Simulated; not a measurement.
# B2NH5O at 2 levels of theory: results, times and hardware

B2NH5O (SMILES BOBN) has 9 atoms, and is taken here as neutral and with spin multiplicity 3, which need not be its ground state. A run at the PBE0/def2-TZVPD level (196 basis functions) finished in 7.2 s, on 2 threads of an Arm Neoverse V1. Every run below took under ten seconds.

Neighbour distances: B–O 1.35 to 1.39 Å, B–N 1.40 Å, N–H 1.02 Å, B–H 1.21 to 1.22 Å. Single point, run with an electronic-structure code. Settings: def2-TZVPD (196 functions); unrestricted. PBE0 took 7.2 s on 2 threads of an Arm Neoverse V1. Result: energy −182.45676 hartree.

Another geometry was used too. Neighbour distances: B–O 1.29 to 1.32 Å, B–N 1.40 Å, N–H 1.00 to 1.01 Å, B–H 1.18 to 1.19 Å. Single point, computed with an electronic-structure code. Settings: def2-SVP (81 functions); unrestricted; no search from other starts. r²SCAN-D4 took 1.8 s on 2 threads of an Arm Neoverse V1. Result: energy −182.36636 hartree.

The PBE0/def2-TZVPD run was launched with `dft run input.yaml --threads 2 --pin off --max-ram 4350MiB --events-out events.jsonl --progress --plain --runs-dir runs`.

Times are wall-clock times, each measured once on a shared host, where other jobs can slow it. The program was a development build of December 2026, and later builds may differ in speed. Unless noted, its times include a search for a lower state from other starts. Results belong to these settings; their convergence is not shown here.
